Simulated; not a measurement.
# Br at 2 levels of theory: results, times and hardware

The system is a crystal of composition Br. A relaxation of cell and atoms at the r²SCAN level (4 atoms, 8×8×4 k mesh) took 48 s, on 2 threads of an Intel Xeon 6975P-C (Granite Rapids).

Starting cell: 4 atoms, space group Cmce, edges of 2.942, 2.942 and 7.590 Å, angles of 90°, 90° and 68.4°, 15.28 Å³ per atom. Relaxations of cell and atoms, run with an electronic-structure code. Settings: an 8×8×4 k mesh; no spin polarisation.
- PBE-D3(BJ) (plane waves to 420 eV with PAW): 2.1 min on 2 threads of an Intel Xeon at 2.5 GHz (Skylake/Cascade Lake); relaxed volume 30.94 Å³/atom, gap 1.35 eV
- r²SCAN (plane waves to 500 eV with PAW): 48 s on 2 threads of an Intel Xeon 6975P-C (Granite Rapids); relaxed volume 32.64 Å³/atom, gap 1.71 eV

No ratio is drawn from the two times, since the runs differ in hardware and settings.

The r²SCAN run was launched with `dft run input.yaml --threads 2 --pin off --max-ram 5120MiB --backend cpu --events-out ev --progress --plain --runs-dir out`.

Each time is the wall time of a single run on a host shared with other jobs, which makes it rough. The times of the program are those of a development build of December 2026. Gaps are read on the k mesh, which can miss the band edges. The results hold for the settings shown, and need not be converged.
